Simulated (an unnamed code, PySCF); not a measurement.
# Timings for SiNH4SF: BLYP, CCSD(T) and more

SiNH4SF (SMILES N[SiH](F)S) has 8 atoms, and is taken here as neutral and with spin multiplicity 1. A run at the CCSD(T)/def2-TZVPP level (202 basis functions) took 68 s in the unnamed code, on 2 threads of an Arm Neoverse V2.

Neighbour distances include: Si–S 2.12 Å, Si–F 1.60 Å, Si–N 1.69 Å, S–H 1.34 Å. Single points, run with the unnamed code. Hardware for each run: 2 threads of an Arm Neoverse V2.

| Method | Basis | Energy (hartree) | Correlation energy (hartree) | HOMO–LUMO gap (eV) | Dipole (D) | Wall time | Notes |
| --- | --- | --- | --- | --- | --- | --- | --- |
| BLYP-D4 | def2-TZVPP (202 functions) | −844.89438 | – | 5.78 | – | 2.2 s |  |
| revPBE-D4 | def2-TZVPP (202 functions) | −844.74289 | – | 5.91 | – | 2.1 s |  |
| B97M-V | def2-TZVPP (202 functions) | −844.69654 | – | 6.49 | – | 9.0 s |  |
| r²SCAN-D4 | def2-TZVPP (202 functions) | −844.79477 | – | 6.58 | 1.55 | 5.5 s | also forces |
| HSE06-D4 | def2-TZVPP (202 functions) | −844.47936 | – | 7.29 | – | 3.4 s |  |
| PBE0-D4 | def2-TZVPP (202 functions) | −844.50063 | – | 8.07 | – | 3.2 s |  |
| ωB97X-V | def2-TZVPP (202 functions) | −844.75915 | – | 12.50 | – | 8.5 s |  |
| PBE-QIDH | def2-TZVPP (202 functions) | −844.31062 | – | – | – | 5.5 s | 12 frozen orbitals |
| MP2 | def2-QZVPP (374 functions) | −843.77595 | −0.82834 | – | – | 16 s | 12 frozen orbitals |
| RPA@PBE | def2-TZVPP (202 functions) | −844.09745 | −1.23065 | – | – | 4.5 s | 12 frozen orbitals |
| CCSD(T) | def2-TZVPP (202 functions) | −843.74482 | −0.82568 | – | – | 68 s | 12 frozen orbitals |

At the same numerical settings on the same kind of machine, PBE-QIDH/def2-TZVPP took about 2.4 times as long as BLYP-D4/def2-TZVPP, RPA@PBE/def2-TZVPP about 2.0 times and CCSD(T)/def2-TZVPP about 30 times. No ratio to BLYP-D4/def2-TZVPP is drawn for r²SCAN-D4/def2-TZVPP or MP2/def2-QZVPP, since the runs differ in settings.

Neighbour distances include: Si–S 2.12 Å, Si–F 1.60 Å, Si–N 1.69 Å, S–H 1.34 Å. Single point, run with PySCF 2.14.0. Settings: 6-31G* (72 functions). G₀W₀@PBE result: HOMO–LUMO gap 12.61 eV.

The GW gap is that between quasiparticle levels.

The geometry is the same as just above. Single point with forces, run with the unnamed code. Settings: STO-3G (32 functions); density fitting. CCSDTQ (12 frozen orbitals) took 3.7 min on 1 thread of an Intel Xeon Platinum 8259CL (Cascade Lake). Result: energy −833.08660 hartree, correlation energy −0.15130 hartree.

The CCSD(T)/def2-TZVPP run was launched with `dft run in.yaml --threads 2 --pin off --events-out ev --progress --plain --max-ram 4352MiB`.

Each time is the wall time of a single run on a shared host, where other jobs can slow it. The times of the unnamed code are those of a development build of December 2026. Unless noted, its times include a search for a lower state from other starts. Results belong to these settings; their convergence is not shown here.
